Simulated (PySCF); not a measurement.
# C6H7NO2: results and run times by method

C6H7NO2 (SMILES N#CC1OCC12COC2) has 16 atoms, and is taken here as neutral and with spin multiplicity 1. A TDDFT calculation at the PBE0/def2-SVPD level (242 basis functions) took 50 s in PySCF, on 1 thread of an Arm Neoverse V1. Every run below took under a minute.

Neighbour distances: C–O 1.43 Å, C–N 1.14 Å, C–C 1.45 to 1.54 Å, C–H 1.09 to 1.10 Å. TDDFT calculations with polarisability, run with PySCF 2.14.0 (with in-house routines). Settings: def2-SVPD (242 functions); density fitting. Each run used 1 thread of an Arm Neoverse V1.

| Method | Lowest singlet excitation (eV) | HOMO–LUMO gap (eV) | Wall time | Notes |
| --- | --- | --- | --- | --- |
| PBE | 4.43 | 4.43 | 32 s | 3 singlets and 2 triplets; continuum solvent, water |
| PBE0 | 6.18 | 7.29 | 50 s | 6 singlets and 2 triplets |

No ratio is drawn from the two times, since the runs differ in settings.

Times are wall-clock times, each measured once on a host shared with other jobs, which makes it rough. The results hold for the settings shown, and need not be converged.
